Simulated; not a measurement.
# What HF and r²SCAN cost for ZnSiNH4Br

ZnSiNH4Br has 8 atoms, and is taken here as neutral and with spin multiplicity 1. A run at the r²SCAN-D4/def2-SVP level (115 basis functions) took 5.7 s, on 2 threads of an AMD EPYC (Zen 3).

Neighbour distances: Si–Br 2.23 Å, Si–N 1.73 Å, Si–H 1.45 Å, N–H 1.01 Å. No bond of normal length joins SiNH4Br and Zn, which come within 2.86 Å. Single points, computed with an electronic-structure code. Each one ran with 2 threads of an AMD EPYC (Zen 3).

| Method | Basis | Energy (hartree) | Wall time | Notes |
| --- | --- | --- | --- | --- |
| r²SCAN-D4 | def2-SVP (115 functions) | −4699.46794 | 5.7 s | no search from other starts |
| HF | STO-3G (54 functions) | −4643.58157 | 32 s |  |

No ratio is drawn from the two times, since the runs differ in settings.

The r²SCAN-D4/def2-SVP run was launched with `dft run input.yaml --threads 2 --pin off --max-ram 4350MiB --events-out events.jsonl --progress --plain --runs-dir runs`.

Times are wall-clock times, each measured once on a host shared with other jobs, which makes it rough. The times of the program are those of a development build of December 2026. Unless noted, its times include a search for a lower state from other starts. The results hold for the settings shown, and need not be converged.
